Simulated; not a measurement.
# How long does HSE06 take for Cd16Si16P32F?

The system is a supercell of composition Cd16Si16P32F. A run at the HSE06 level (65 atoms, 1×1×1 shifted k mesh) finished in 44 s, on one NVIDIA GB200 GPU and 8 threads of an Arm Neoverse V2. Every run below took under a minute.

Cell: 65 atoms, edges of 11.289, 11.289 and 10.501 Å, angles of 90°, 20.59 Å³ per atom. Single point with forces, populations and analysis of states, run with an electronic-structure code. Settings: plane waves to 420 eV with PAW; a 1×1×1 shifted k mesh; spin-polarised; symmetry off. HSE06 took 44 s on one NVIDIA GB200 GPU and 8 threads of an Arm Neoverse V2. Result: gap 0.35 eV, largest force 0.363 eV/Å, net moment 1.00 μB.

At one k point in this cell, the results of HSE06 may be off.

Starting cell: 65 atoms, edges of 11.289, 11.289 and 10.501 Å, angles of 90°, 20.59 Å³ per atom. Its atoms' positions may differ from those above. Relaxation of the atoms, computed with an electronic-structure code. Further output: populations. Settings: plane waves to 420 eV with PAW; a 1×1×1 shifted k mesh; spin-polarised; symmetry off. PBEsol took 14 s on one NVIDIA GB200 GPU and 8 threads of an Arm Neoverse V2. Result: gap 0.07 eV, net moment 0.94 μB.

The HSE06 run was launched with `dft run in.yaml --threads 8 --pin off --max-ram 118750MiB --runs-dir r --events-out ev --progress --plain --backend cuda --devices 0, --max-vram 170GiB`.

Each time is the wall time of a single run on a host shared with other jobs, which makes it rough. Other jobs may have used the GPU too. The times of the program are those of a development build of December 2026. With spin, its times can include a search for a lower state. Gaps lie between the cell's highest filled and lowest empty level on the k mesh. The results hold for the settings shown, and need not be converged.
